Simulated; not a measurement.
# How long does r²SCAN take for CH2NaOZn?

CH2NaOZn has 6 atoms, and is taken here as neutral and with spin multiplicity 2. A run at the r²SCAN-D4/def2-SVP level (84 basis functions) needed 3.6 s, on 2 threads of an Arm Neoverse V2. Every run below took under ten seconds.

Neighbour distances include: Na–Zn 2.62 Å, Zn–O 2.10 Å, Na–C 2.69 Å, C–O 1.29 Å. Single points, computed with an electronic-structure code. Settings: unrestricted. Hardware for each run: 2 threads of an Arm Neoverse V2.

| Method | Basis | Energy (hartree) | Wall time | Notes |
| --- | --- | --- | --- | --- |
| r²SCAN-D4 | def2-SVP (84 functions) | −2055.66608 | 3.6 s | no search from other starts |
| HF | STO-3G (39 functions) | −2029.67734 | 6.0 s |  |

No cost ratio is given, since the runs differ in settings. ⟨S²⟩ of the unrestricted determinant reaches 2.77, against 0.75 for a pure spin state.

The r²SCAN-D4/def2-SVP run was launched with `dft run input.yaml --threads 2 --pin off --max-ram 4350MiB --events-out events.jsonl --progress --plain --runs-dir runs`.

Times are wall-clock times, each measured once on a shared host, where other jobs can slow it. The times of the program are those of a development build of December 2026. Unless noted, its times include a search for a lower state from other starts. The results hold for the settings shown, and need not be converged.
